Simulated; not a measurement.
# AlSbH3F: results and run times by method

AlSbH3F (SMILES [F][SbH][AlH2]) has 6 atoms, and is taken here as neutral and with spin multiplicity 1. A run at the CCSD(T)/def2-TZVPP level (165 basis functions) needed 22 s, on 2 threads of an Intel Xeon Platinum 8581C (Emerald Rapids). Every run below took under a minute.

Neighbour distances: Al–Sb 2.68 Å, Sb–F 1.94 Å, Sb–H 1.72 Å, Al–H 1.58 to 1.59 Å. Single points, run with an electronic-structure code. Settings: core potential. Each run used 2 threads of an Intel Xeon Platinum 8581C (Emerald Rapids).

| Method | Basis | Energy (hartree) | Correlation energy (hartree) | HOMO–LUMO gap (eV) | Dipole (D) | Wall time | Notes |
| --- | --- | --- | --- | --- | --- | --- | --- |
| LDA | def2-TZVPP (165 functions) | −582.30357 | – | 2.98 | – | 0.60 s |  |
| BLYP-D4 | def2-TZVPP (165 functions) | −584.34283 | – | 3.06 | – | 0.85 s |  |
| B97M-V | def2-TZVPP (165 functions) | −584.29766 | – | 3.44 | – | 2.6 s |  |
| r²SCAN-D4 | def2-TZVPP (165 functions) | −584.41097 | – | 3.58 | 2.33 | 1.7 s | also forces |
| HSE06-D4 | def2-TZVPP (165 functions) | −584.17000 | – | 4.08 | – | 1.4 s |  |
| PBE0-D4 | def2-TZVPP (165 functions) | −584.18244 | – | 4.83 | – | 1.2 s |  |
| r²SCAN0-D4 | def2-TZVPP (165 functions) | −584.35946 | – | 5.13 | – | 1.9 s |  |
| B2PLYP | def2-TZVPP (165 functions) | −584.00500 | – | – | – | 2.4 s | 10 frozen orbitals |
| MP2 | def2-QZVPP (299 functions) | −583.38874 | −0.95031 | – | – | 6.5 s | 10 frozen orbitals |
| RPA@PBE | def2-TZVPP (165 functions) | −583.41775 | −1.04546 | – | – | 2.2 s | 10 frozen orbitals |
| CCSD(T) | def2-TZVPP (165 functions) | −583.13721 | −0.71398 | – | – | 22 s | 10 frozen orbitals |

With matching settings and hardware, B2PLYP/def2-TZVPP took about as long as B97M-V/def2-TZVPP, RPA@PBE/def2-TZVPP about 0.85 times as long and CCSD(T)/def2-TZVPP about 8.5 times as long. A ratio under one can come from fewer iterations or a quieter host. No ratio to B97M-V/def2-TZVPP is drawn for MP2/def2-QZVPP, since the runs differ in settings.

The CCSD(T)/def2-TZVPP run was launched with `dft run in.yaml --threads 2 --pin off --events-out ev --progress --plain --max-ram 4352MiB`.

Each time is the wall time of a single run on a host shared with other jobs, which makes it rough. The program was a development build of December 2026, and later builds may differ in speed. Unless noted, its times include a search for a lower state from other starts. Results belong to these settings; their convergence is not shown here.
